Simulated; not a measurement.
# What HF and r²SCAN cost for SnSi2H7F

SnSi2H7F (SMILES [F][SnH]([SiH3])[SiH3]) has 11 atoms, and is taken here as neutral and with spin multiplicity 1. A run at the r²SCAN-D4/def2-SVP level (111 basis functions) finished in 1.3 s, on 2 threads of an Intel Xeon 6975P-C (Granite Rapids).

Neighbour distances: Sn–Si 2.56 Å, Sn–F 2.01 Å, Sn–H 1.77 Å, Si–H 1.46 Å. Single points, run with an electronic-structure code. Each one ran with 2 threads of an Intel Xeon 6975P-C (Granite Rapids).

| Method | Basis | Energy (hartree) | HOMO–LUMO gap (eV) | Wall time | Notes |
| --- | --- | --- | --- | --- | --- |
| r²SCAN-D4 | def2-SVP (111 functions) | −897.05736 | 4.93 | 1.3 s | no search from other starts; core potential |
| HF | STO-3G (57 functions) | −6636.65042 | – | 0.40 s |  |

No cost ratio is given, since the runs differ in settings.

The r²SCAN-D4/def2-SVP run was launched with `dft run input.yaml --threads 2 --pin off --max-ram 4350MiB --events-out events.jsonl --progress --plain --runs-dir runs`.

Each time is the wall time of a single run on a host shared with other jobs, which makes it rough. The times of the program are those of a development build of December 2026. Unless noted, its times include a search for a lower state from other starts. The results hold for the settings shown, and need not be converged.
